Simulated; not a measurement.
# The cost of calculations on Lu3AlN4

The system is a crystal of composition Lu3AlN4. A run at the r²SCAN level (8 atoms, 10×10×10 k mesh) finished in 65 s, on 2 threads of an Arm Neoverse V2.

Cell: 8 atoms, space group R-3m, edges of 10.694 Å, angles of 17.5°, 12.05 Å³ per atom. Single points with forces, stress and bands on a path, computed with an electronic-structure code. Settings: a 10×10×10 k mesh; no spin polarisation. Hardware for each run: 2 threads of an Arm Neoverse V2.

| Method | Basis | Gap (eV) | Pressure (GPa) | Largest force (eV/Å) | Wall time |
| --- | --- | --- | --- | --- | --- |
| PBE | PAW, 420 eV | 0.13 | 3.5 | 0.047 | 33 s |
| r²SCAN | PAW, 500 eV | 0.51 | 0.0 | 0.002 | 65 s |

No cost ratio is given, since the runs differ in settings.

The r²SCAN run was launched with `dft run input.yaml --threads 2 --pin off --max-ram 3686MiB --backend cpu --events-out ev --progress --plain --runs-dir out`.

Each time is the wall time of a single run on a shared host, where other jobs can slow it. The program was a development build of December 2026, and later builds may differ in speed. Gaps are read on the k mesh, which can miss the band edges. Results belong to these settings; their convergence is not shown here.
